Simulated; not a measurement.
# Timings for CH3LiNTe: PBE, CCSD(T) and more

CH3LiNTe has 7 atoms, and is taken here with a charge of +1 and with spin multiplicity 1. A run at the CCSD(T)/def2-TZVPP level (173 basis functions) took 66 s, on 2 threads of an Arm Neoverse V2. Every run below took under five minutes.

Neighbour distances include: N–Te 1.88 Å, C–Te 1.94 Å, Li–C 2.02 Å, Te–H 1.68 Å. Single points, run with an electronic-structure code. Settings: def2-TZVPP (173 functions); core potential. Each one ran with 2 threads of an Arm Neoverse V2.

| Method | Energy (hartree) | Correlation energy (hartree) | HOMO–LUMO gap (eV) | Wall time | Notes |
| --- | --- | --- | --- | --- | --- |
| PBE-D4 | −369.70055 | – | – | 2.0 s |  |
| r²SCAN-D4 | −369.88153 | – | – | 3.7 s |  |
| B3LYP-D4 | −369.93212 | – | – | 2.2 s |  |
| PBE0-D4 | −369.70680 | – | 3.06 | 2.1 s |  |
| ωB97M-V | −369.73765 | – | – | 8.0 s |  |
| CCSD(T) | −369.05014 | −0.93101 | – | 66 s | 6 frozen orbitals |

With matching settings and hardware, r²SCAN-D4 took about 1.9 times as long as PBE-D4, ωB97M-V about 4.0 times and CCSD(T) about 33 times.

The CCSD(T) run was launched with `dft run in.yaml --threads 2 --pin off --events-out ev --progress --plain --max-ram 4352MiB`.

Times are wall-clock times, each measured once on a shared host, where other jobs can slow it. The times of the program are those of a development build of December 2026. Unless noted, its times include a search for a lower state from other starts. Results belong to these settings; their convergence is not shown here.
